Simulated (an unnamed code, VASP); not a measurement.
# The cost of calculations on K2SnO2

The system is a periodic cell of composition K2SnO2. A run at the r²SCAN level (20 atoms, 5×4×3 k mesh) needed 41 min in VASP, with 4 MPI ranks on an Intel Xeon Platinum 8488C (Sapphire Rapids).

Starting cell: 20 atoms, space group P-1, edges of 7.187, 7.459 and 9.861 Å, angles of 85.5°, 70.6° and 61.4°, 21.79 Å³ per atom. Relaxation of cell and atoms, run with the unnamed code. Settings: plane waves to 420 eV with PAW; a 4×4×2 k mesh; no spin polarisation; PBE. Result: relaxed volume 22.80 Å³/atom, gap 1.55 eV.

Another cell: 20 atoms, space group P-1, edges of 7.172, 7.465 and 9.869 Å, angles of 85.7°, 70.7° and 61.5°, 21.81 Å³ per atom. Single point with forces and stress, run with VASP 6.6.1. Settings: plane waves to 520 eV with PAW (K_sv, O, Sn_d); a 5×4×3 k mesh; no spin polarisation. r²SCAN took 41 min with 4 MPI ranks on an Intel Xeon Platinum 8488C (Sapphire Rapids). Result: gap 1.88 eV, pressure 0.3 GPa, largest force 0.160 eV/Å.

The time of r²SCAN includes a first step with PBE, which took 11 min.

Each step of the r²SCAN run was launched with `mpirun -np 4 vasp_std > vasp.out`.

Each time is the wall time of a single run on a host shared with other jobs, which makes it rough. Gaps are read on the k mesh, which can miss the band edges. The results hold for the settings shown, and need not be converged.
